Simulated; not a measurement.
# The cost of calculations on Mo2Cl

The system is a crystal of composition Mo2Cl. A run at the r²SCAN level (6 atoms, 10×10×4 k mesh) finished in 55 s, on 1 thread of an AMD EPYC (Zen 3). Every run below took under five minutes.

Cell: 6 atoms, space group P4/nmm, edges of 3.118, 3.118 and 11.976 Å, angles of 90°, 19.40 Å³ per atom. Single points with forces and stress, computed with an electronic-structure code. Settings: a 10×10×4 k mesh; no spin polarisation. Hardware for each run: 1 thread of an AMD EPYC (Zen 3).

| Method | Basis | Gap (eV) | Pressure (GPa) | Largest force (eV/Å) | Wall time | Notes |
| --- | --- | --- | --- | --- | --- | --- |
| PBE | PAW, 420 eV | none | 0.0 | 0.004 | 2.4 min | also bands on a path, DOS, Bader charges and populations |
| r²SCAN | PAW, 500 eV | none | −1.5 | 0.300 | 55 s |  |

No cost ratio is given, since the runs differ in settings.

The r²SCAN run was launched with `dft run input.yaml --threads 1 --pin off --max-ram 2560MiB --backend cpu --events-out ev --progress --plain --runs-dir out`.

Each time is the wall time of a single run on a host shared with other jobs, which makes it rough. The times of the program are those of a development build of December 2026. Results belong to these settings; their convergence is not shown here.
